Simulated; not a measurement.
# What HF and r²SCAN cost for C2H4AlO

C2H4AlO (SMILES C=[C][O][AlH2]) has 8 atoms, and is taken here as neutral and with spin multiplicity 2. A run at the r²SCAN-D4/def2-SVP level (80 basis functions) finished in 3.9 s, on 2 threads of an Intel Xeon at 2.5 GHz (Skylake/Cascade Lake). Every run below took under ten seconds.

Neighbour distances include: Al–O 1.66 Å, C–O 1.31 Å, C–C 1.30 Å, Al–H 1.53 to 1.54 Å. Single points, computed with an electronic-structure code. Settings: unrestricted. Each run used 2 threads of an Intel Xeon at 2.5 GHz (Skylake/Cascade Lake).

| Method | Basis | Energy (hartree) | Wall time | Notes |
| --- | --- | --- | --- | --- |
| r²SCAN-D4 | def2-SVP (80 functions) | −395.89333 | 3.9 s | no search from other starts |
| HF | STO-3G (28 functions) | −389.92046 | 0.43 s |  |

No ratio is drawn from the two times, since the runs differ in settings. ⟨S²⟩ of the unrestricted determinant reaches 0.97, against 0.75 for a pure spin state.

The r²SCAN-D4/def2-SVP run was launched with `dft run input.yaml --threads 2 --pin off --max-ram 4350MiB --events-out events.jsonl --progress --plain --runs-dir runs`.

Times are wall-clock times, each measured once on a shared host, where other jobs can slow it. The times of the program are those of a development build of December 2026. Unless noted, its times include a search for a lower state from other starts. The results hold for the settings shown, and need not be converged.
